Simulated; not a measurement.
# CH4FGeS at 2 levels of theory: results, times and hardware

CH4FGeS has 8 atoms, and is taken here with a charge of −1 and with spin multiplicity 1. A run at the LC-ωPBE/aug-cc-pVTZ level (293 basis functions) took 3.4 s, on one NVIDIA H100 GPU and 2 threads of an AMD EPYC 7R13 (Zen 3).

Neighbour distances include: Ge–S 2.21 Å, Ge–F 1.75 Å, C–S 1.82 Å, Ge–H 1.57 Å. Single points, computed with an electronic-structure code.

| Method | Basis | Energy (hartree) | Wall time | Hardware | Notes |
| --- | --- | --- | --- | --- | --- |
| LC-ωPBE | aug-cc-pVTZ (293 functions) | −2615.27248 | 3.4 s | 1 × NVIDIA H100 + 2 threads, AMD EPYC 7R13 (Zen 3) | also forces |
| revPBE0 | x2c-TZVPPall (208 functions) | −2638.42115 | 3.7 s | 2 threads, AMD EPYC 7R13 (Zen 3) |  |

No ratio is drawn from the two times, since the runs differ in hardware and settings.

The LC-ωPBE/aug-cc-pVTZ run was launched with `dft run in.yaml --threads 2 --pin off --events-out ev --progress --plain --max-ram 22528MiB --backend cuda --devices 0, --max-vram 18GiB`.

Each time is the wall time of a single run on a host shared with other jobs, which makes it rough. Other jobs may have used the GPU too. The times of the program are those of a development build of December 2026. Unless noted, its times include a search for a lower state from other starts. The results hold for the settings shown, and need not be converged.
